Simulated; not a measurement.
# C5H14Si at 2 levels of theory: results, times and hardware

C5H14Si (SMILES CC(C)(C)C[SiH3]) has 20 atoms, and is taken here as neutral and with spin multiplicity 3, which need not be its ground state. A run at the LC-ωPBE/def2-SVPD level (236 basis functions) needed 14 s, on 2 threads of an AMD EPYC 7R13 (Zen 3). Every run below took under a minute.

Neighbour distances: Si–C 1.88 Å, C–C 1.53 to 1.54 Å, Si–H 1.49 Å, C–H 1.09 to 1.10 Å. Single points, run with an electronic-structure code. Settings: unrestricted; density fitting. Hardware for each run: 2 threads of an AMD EPYC 7R13 (Zen 3).

| Method | Basis | Energy (hartree) | Dipole (D) | Wall time | Notes |
| --- | --- | --- | --- | --- | --- |
| PBEsol | 6-31G (86 functions) | −486.20158 | – | 11 s |  |
| LC-ωPBE | def2-SVPD (236 functions) | −487.73042 | 4.46 | 14 s | no search from other starts; also forces |

No ratio is drawn from the two times, since the runs differ in settings.

The LC-ωPBE/def2-SVPD run was launched with `dft run in.yaml --threads 2 --pin off --events-out ev --progress --plain --max-ram 32768MiB --backend cpu`.

Times are wall-clock times, each measured once on a host shared with other jobs, which makes it rough. The times of the program are those of a development build of December 2026. Unless noted, its times include a search for a lower state from other starts. Results belong to these settings; their convergence is not shown here.
